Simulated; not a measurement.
# Timings for Li2GeF6: PBE and r²SCAN

The system is a crystal of composition Li2GeF6. A relaxation of cell and atoms at the r²SCAN level (18 atoms, 4×4×4 k mesh) finished in 3.4 min, on 1 thread of an Arm Neoverse V1. Every run below took under five minutes.

Starting cell: 18 atoms, space group P4_2/mnm, edges of 4.656, 4.656 and 8.942 Å, angles of 90°, 10.77 Å³ per atom. Relaxations of cell and atoms, computed with an electronic-structure code. Settings: a 4×4×4 k mesh; no spin polarisation. Each run used 1 thread of an Arm Neoverse V1.
- PBE-D3(BJ) (plane waves to 420 eV with PAW): 1.9 min; relaxed volume 10.46 Å³/atom, gap 5.89 eV
- r²SCAN (plane waves to 500 eV with PAW): 3.4 min; relaxed volume 10.11 Å³/atom, gap 7.25 eV

No cost ratio is given, since the runs differ in settings.

The r²SCAN run was launched with `dft run input.yaml --threads 1 --pin off --max-ram 2560MiB --backend cpu --events-out ev --progress --plain --runs-dir out`.

Each time is the wall time of a single run on a host shared with other jobs, which makes it rough. The program was a development build of December 2026, and later builds may differ in speed. Gaps are read on the k mesh, which can miss the band edges. The results hold for the settings shown, and need not be converged.
